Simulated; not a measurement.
# CoCl: results and run times by method

CoCl has 2 atoms, and is taken here with a charge of +1 and with spin multiplicity 2. A run at the B2PLYP/def2-QZVPP level (170 basis functions) needed 14 s, on one NVIDIA H100 GPU and 2 threads of an AMD EPYC 7R13 (Zen 3).

Neighbour distances: Co–Cl 2.09 Å. Single points, run with an electronic-structure code. Settings: unrestricted.

| Method | Basis | Energy (hartree) | Correlation energy (hartree) | Wall time | Hardware | Notes |
| --- | --- | --- | --- | --- | --- | --- |
| BLYP | def2-SVP (49 functions) | −1842.38887 | – | 34 s | 1 thread, Intel Xeon 6975P-C (Granite Rapids) |  |
| PBE | def2-SVP (49 functions) | −1841.88264 | – | 21 s | 1 thread, Intel Xeon 6975P-C (Granite Rapids) |  |
| r²SCAN | def2-SVP (49 functions) | −1842.27292 | – | 48 s | 1 thread, Intel Xeon 6975P-C (Granite Rapids) |  |
| HF | def2-SVP (49 functions) | −1840.26964 | – | 8.5 s | 1 thread, Intel Xeon 6975P-C (Granite Rapids) |  |
| B3LYP | def2-SVP (49 functions) | −1842.36053 | – | 32 s | 1 thread, Intel Xeon 6975P-C (Granite Rapids) |  |
| PBE0 | def2-SVP (49 functions) | −1841.92720 | – | 24 s | 1 thread, Intel Xeon 6975P-C (Granite Rapids) |  |
| ωB97M-V | def2-SVP (49 functions) | −1842.20668 | – | 2.1 min | 1 thread, Intel Xeon 6975P-C (Granite Rapids) |  |
| B2PLYP | def2-SVP (49 functions) | −1841.84354 | – | 29 s | 1 thread, Intel Xeon 6975P-C (Granite Rapids) | 14 frozen orbitals |
| B2PLYP | def2-QZVPP (170 functions) | −1842.29953 | – | 14 s | 1 × NVIDIA H100 + 2 threads, AMD EPYC 7R13 (Zen 3) | 14 frozen orbitals |
| RPA@PBE | def2-SVP (49 functions) | −1840.73180 | −0.56063 | 31 s | 1 thread, Intel Xeon 6975P-C (Granite Rapids) | 14 frozen orbitals |

No ratio to PBE/def2-SVP is drawn for the higher levels, because of different hardware or settings or searches for a lower state. ⟨S²⟩ of the unrestricted determinant reaches 1.76, against 0.75 for a pure spin state.

The B2PLYP/def2-QZVPP run was launched with `dft run in.yaml --threads 2 --pin off --events-out ev --progress --plain --max-ram 16896MiB --backend cuda --devices 0, --max-vram 18GiB`.

Times are wall-clock times, each measured once on a host shared with other jobs, which makes it rough. Other jobs may have used the GPU too. The program was a development build of December 2026, and later builds may differ in speed. Unless noted, its times include a search for a lower state from other starts. The results hold for the settings shown, and need not be converged.
